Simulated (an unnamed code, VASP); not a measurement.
# Timings for Tl2SnBr6: PBE0

The system is a crystal of composition Tl2SnBr6. A run at the PBE0 level (9 atoms, 4×4×4 k mesh) needed 88 s in the unnamed code, on 2 threads of an AMD EPYC 9R45 (Zen 5).

Cell: 9 atoms, space group Fm-3m, edges of 7.236 Å, angles of 60°, 29.76 Å³ per atom. Single point with forces, stress, DOS, Bader charges, populations and fields on a grid, computed with the unnamed code. Settings: plane waves to 420 eV with PAW; a 4×4×4 k mesh; no spin polarisation. PBE0 took 88 s on 2 threads of an AMD EPYC 9R45 (Zen 5). Result: gap 3.91 eV, pressure 7.0 GPa, largest force 1.952 eV/Å.

The forces show that the atoms are well away from equilibrium.

Another cell: 9 atoms, space group Fm-3m, edges of 7.413 Å, angles of 60°, 32.01 Å³ per atom. Single point with forces, stress and fields on a grid, computed with VASP 6.6.1. Settings: plane waves to 520 eV with PAW (Br, Sn_d, Tl_d); a 3×3×3 k mesh; no spin polarisation. PBE result: gap 1.86 eV, pressure 4.3 GPa, largest force 1.363 eV/Å.

The forces show that the atoms are well away from equilibrium.

The PBE0 run was launched with `dft run input.yaml --threads 2 --pin off --max-ram 5632MiB --backend cpu --events-out ev --progress --plain --runs-dir out`.

Each time is the wall time of a single run on a shared host, where other jobs can slow it. The times of the unnamed code are those of a development build of December 2026. Gaps are read on the k mesh, which can miss the band edges. Results belong to these settings; their convergence is not shown here.
